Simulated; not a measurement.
# Timings for Ga3P2: PBE, PBE0 and more

Ga3P2 has 5 atoms, and is taken here with a charge of −1 and with spin multiplicity 1. A run at the PBE0-D4/def2-TZVPD level (248 basis functions) finished in 9.5 s, on 4 threads of an Arm Neoverse V2. Every run below took under a minute.

Neighbour distances: Ga–Ga 2.77 Å, Ga–P 2.41 to 2.78 Å, P–P 2.13 Å. Single points, run with an electronic-structure code. Settings: def2-TZVPD (248 functions); no search from other starts. Each one ran with 4 threads of an Arm Neoverse V2.
- PBE-D4 (started from an earlier run): 4.7 s; energy −6456.28879 hartree, HOMO–LUMO gap 1.22 eV
- r²SCAN-D4 (started from an earlier run): 11 s; energy −6457.36192 hartree, HOMO–LUMO gap 1.41 eV
- PBE0-D4: 9.5 s; energy −6456.43802 hartree, HOMO–LUMO gap 2.53 eV

No ratio to PBE-D4 is drawn for r²SCAN-D4 or PBE0-D4, because of different settings or a start from an earlier run.

The PBE0-D4 run was launched with `dft run in.yaml --threads 4 --pin off --events-out ev --progress --plain --max-ram 4787MiB`.

Each time is the wall time of a single run on a shared host, where other jobs can slow it. The times of the program are those of a development build of December 2026. Results belong to these settings; their convergence is not shown here.
